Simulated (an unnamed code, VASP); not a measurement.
# CaCo2P2: PBE and r²SCAN

The system is a crystal of composition CaCo2P2. A relaxation of cell and atoms at the r²SCAN level (5 atoms, 8×8×8 k mesh) needed 6.7 min in the unnamed code, on 1 thread of an Arm Neoverse V1.

Starting cell: 5 atoms, space group I4/mmm, edges of 5.556 Å, angles of 138.4°, 138.4° and 60.2°, 14.94 Å³ per atom. Relaxation of cell and atoms, run with the unnamed code. Further output: populations. Settings: plane waves to 500 eV with PAW; an 8×8×8 k mesh; spin-polarised. r²SCAN took 6.7 min on 1 thread of an Arm Neoverse V1. Result: relaxed volume 14.06 Å³/atom, no gap, net moment 1.45 μB.

Another cell: 5 atoms, space group I4/mmm, edges of 5.482 Å, angles of 138.9°, 138.9° and 59.5°, 14.08 Å³ per atom. Single point with forces, stress, populations and fields on a grid, run with VASP 6.6.1. Settings: plane waves to 520 eV with PAW (Ca_sv, Co, P); a 10×10×10 k mesh; spin-polarised; PBE. Result: no gap, pressure 2.5 GPa, largest force 0.426 eV/Å, net moment 1.20 μB.

The r²SCAN run was launched with `dft run input.yaml --threads 1 --pin off --max-ram 2560MiB --backend cpu --events-out ev --progress --plain --runs-dir out`.

Times are wall-clock times, each measured once on a host shared with other jobs, which makes it rough. The times of the unnamed code are those of a development build of December 2026. With spin, its times can include a search for a lower state. Some runs may not have reached the lowest state. Results belong to these settings; their convergence is not shown here.
